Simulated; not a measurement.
# How long does CCSD(T) take for C2H7NOSi2?

C2H7NOSi2 (SMILES C#C[SiH2]O[SiH2]N) has 13 atoms, and is taken here as neutral and with spin multiplicity 3, which need not be its ground state. A run at the CCSD(T)/def2-SVP level (127 basis functions) finished in 1.9 min, on 2 threads of an Intel Xeon at 2.7 GHz. Every run below took under five minutes.

Neighbour distances include: Si–O 1.66 to 1.67 Å, Si–N 1.71 Å, Si–C 1.86 Å, C–C 1.34 Å. Single points, run with an electronic-structure code. Settings: unrestricted. Hardware for each run: 2 threads of an Intel Xeon at 2.7 GHz.

| Method | Basis | Energy (hartree) | Correlation energy (hartree) | Wall time | Notes |
| --- | --- | --- | --- | --- | --- |
| MP2 | def2-TZVPP (306 functions) | −788.01040 | −0.93174 | 77 s | 14 frozen orbitals |
| CCSD(T) | def2-SVP (127 functions) | −787.44657 | −0.83793 | 1.9 min | 14 frozen orbitals |

No cost ratio is given, since the runs differ in settings.

The CCSD(T)/def2-SVP run was launched with `dft run input.yaml --threads 2 --pin off --max-ram 4350MiB --events-out events.jsonl --progress --plain --runs-dir runs`.

Times are wall-clock times, each measured once on a host shared with other jobs, which makes it rough. The program was a development build of December 2026, and later builds may differ in speed. Unless noted, its times include a search for a lower state from other starts. The results hold for the settings shown, and need not be converged.
